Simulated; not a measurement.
# What HF and B97M-V cost for C3H7ClSi

C3H7ClSi has 12 atoms, and is taken here with a charge of +1 and with spin multiplicity 2. A run at the B97M-V/aug-cc-pVTZ level (399 basis functions) finished in 44 s, on 4 threads of an Arm Neoverse V2. Every run below took under a minute.

Neighbour distances include: C–Cl 1.74 Å, Si–C 1.86 Å, C–C 1.33 to 1.49 Å, Si–H 1.48 to 1.49 Å. Single points, computed with an electronic-structure code. Settings: unrestricted. Each one ran with 4 threads of an Arm Neoverse V2.

| Method | Basis | Energy (hartree) | Wall time | Notes |
| --- | --- | --- | --- | --- |
| B97M-V | aug-cc-pVTZ (399 functions) | −867.74790 | 44 s | also forces |
| HF | def2-mTZVP (122 functions) | −865.80913 | 3.0 s |  |

No ratio is drawn from the two times, since the runs differ in settings.

Another geometry was used too. Neighbour distances include: C–Cl 1.67 Å, Si–C 1.79 Å, C–C 1.28 to 1.43 Å, Si–H 1.43 Å. The geometry need not be a minimum. Single point, computed with an electronic-structure code. Settings: def2-mTZVPP (146 functions); unrestricted. LC-ωPBE took 2.7 s on 4 threads of an Arm Neoverse V2. Result: energy −867.57671 hartree.

The B97M-V/aug-cc-pVTZ run was launched with `dft run in.yaml --threads 4 --pin off --events-out ev --progress --plain --max-ram 10444MiB`.

Times are wall-clock times, each measured once on a host shared with other jobs, which makes it rough. The times of the program are those of a development build of December 2026. Unless noted, its times include a search for a lower state from other starts. The results hold for the settings shown, and need not be converged.
